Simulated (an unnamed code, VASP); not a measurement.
# What PBE and HSE06 cost for Si16C15

The system is a supercell of composition Si16C15 with a charge of +1 per cell. A run at the HSE06 level (31 atoms, 1×1×1 shifted k mesh) took 9.8 min in VASP, with 1 MPI rank on an Intel Xeon.

Cell: 31 atoms, edges of 6.188, 6.188 and 10.129 Å, angles of 90°, 90° and 120°, 10.83 Å³ per atom. Single points with forces, stress and populations, run with VASP 6.6.1. Settings: spin-polarised; total moment held.
- PBE (plane waves to 520 eV with PAW (C, Si); 1×1×1 mesh): 3.1 min with 1 MPI rank on an Intel Xeon Platinum 8481C (Sapphire Rapids); largest force 2.491 eV/Å, net moment 1.00 μB
- r²SCAN (plane waves to 580 eV with PAW (C, Si); 1×1×1 shifted mesh; symmetry off): 6.6 min with 1 MPI rank on an Intel Xeon; largest force 0.216 eV/Å, net moment 1.00 μB
- HSE06 (plane waves to 520 eV with PAW (C, Si); 1×1×1 shifted mesh; PRECFOCK = Fast; symmetry off; also field gradients): 9.8 min with 1 MPI rank on an Intel Xeon; largest force 0.244 eV/Å, net moment 1.00 μB

No ratio to PBE is drawn for r²SCAN or HSE06, since the runs differ in hardware and settings. The times of r²SCAN and HSE06 include a first step with PBE, which took 2.4 min and 96 s.

The cell is the same as above. Single points with forces, run with the unnamed code. Settings: a 1×1×1 shifted k mesh; spin-polarised; total moment held. Each one ran with one NVIDIA H100 GPU and 2 threads of an AMD EPYC 7R13 (Zen 3).
- LDA (plane waves to 420 eV with PAW (an earlier set)): gap 0.43 eV, largest force 0.222 eV/Å, net moment 1.00 μB
- r²SCAN (plane waves to 500 eV with PAW (an earlier set)): gap 1.14 eV, largest force 0.199 eV/Å, net moment 1.00 μB

Another structure of this composition, at the start: 31 atoms, edges of 6.155, 6.155 and 10.077 Å, angles of 90°, 90° and 120°, 10.67 Å³ per atom. Relaxation of the atoms, computed with the unnamed code. Further output: populations and fields on a grid. Settings: plane waves to 500 eV with PAW; a 2×2×2 k mesh; spin-polarised; r²SCAN. Result: gap 0.15 eV, net moment 0.50 μB.

Each step of the HSE06 run was launched with `mpirun -np 1 vasp_std > vasp.out`.

Times are wall-clock times, each measured once on a shared host, where other jobs can slow it. The unnamed code was a development build of December 2026. Gaps lie between the cell's highest filled and lowest empty level on the k mesh. The 1×1×1 mesh is coarse, and a denser one would cost more. Some runs may not have reached the lowest state. The results hold for the settings shown, and need not be converged.
